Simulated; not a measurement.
# What LDA and r²SCAN cost for W16N

The system is a supercell of composition W16N. A run at the r²SCAN level (17 atoms, 3×3×3 k mesh) took 7.0 s, on 8 threads of an Intel Xeon 6975P-C (Granite Rapids). Every run below took under ten seconds.

Cell: 17 atoms, edges of 6.368 Å, angles of 90°, 15.19 Å³ per atom. Single points with forces, computed with an electronic-structure code. Settings: a 3×3×3 k mesh; no spin polarisation. Each run used 8 threads of an Intel Xeon 6975P-C (Granite Rapids).

| Method | Basis | Gap (eV) | Largest force (eV/Å) | Wall time |
| --- | --- | --- | --- | --- |
| LDA | PAW (an earlier set), 420 eV | none | 0.055 | 3.6 s |
| PBEsol | PAW (an earlier set), 420 eV | none | 0.037 | 3.8 s |
| r²SCAN | PAW (an earlier set), 500 eV | none | 0.156 | 7.0 s |

No ratio to LDA is drawn for r²SCAN, since the runs differ in settings.

The r²SCAN run was launched with `dft run input.yaml --threads 8 --pin off --max-ram 18841MiB --backend cpu --events-out ev --progress --plain --runs-dir out`.

Each time is the wall time of a single run on a shared host, where other jobs can slow it. The program was a development build of December 2026, and later builds may differ in speed. Results belong to these settings; their convergence is not shown here.
